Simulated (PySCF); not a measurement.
# C2H8O3SSi: results and run times by method

C2H8O3SSi (SMILES CSC[Si](O)(O)O) has 15 atoms, and is taken here as neutral and with spin multiplicity 1. An NMR calculation at the PBE0/pcSseg-1 level (173 basis functions) needed 40 s in PySCF, on 1 thread of an Arm Neoverse N1.

Neighbour distances include: C–S 1.81 to 1.83 Å, Si–O 1.62 to 1.63 Å, Si–C 1.90 Å, O–H 0.95 Å. NMR calculation with field gradients, run with PySCF 2.14.0 (with in-house routines). Settings: pcSseg-1 (173 functions); density fitting. PBE0 took 40 s on 1 thread of an Arm Neoverse N1. Result: mean C shielding 166.1 ppm, mean H shielding 29.57 ppm, HOMO–LUMO gap 7.00 eV.

Another geometry was used too. Neighbour distances include: C–S 1.82 Å, Si–O 1.62 to 1.63 Å, Si–C 1.90 Å, O–H 0.95 Å. NMR calculation, run with PySCF 2.14.0 (with in-house routines). Settings: pcSseg-1 (173 functions); density fitting; continuum solvent, acetone. KT2 took 15 s on 1 thread of an Intel Xeon 6975P-C (Granite Rapids). Result: mean C shielding 159.8 ppm, mean H shielding 29.19 ppm, HOMO–LUMO gap 4.91 eV.

Each time is the wall time of a single run on a host shared with other jobs, which makes it rough. Results belong to these settings; their convergence is not shown here.
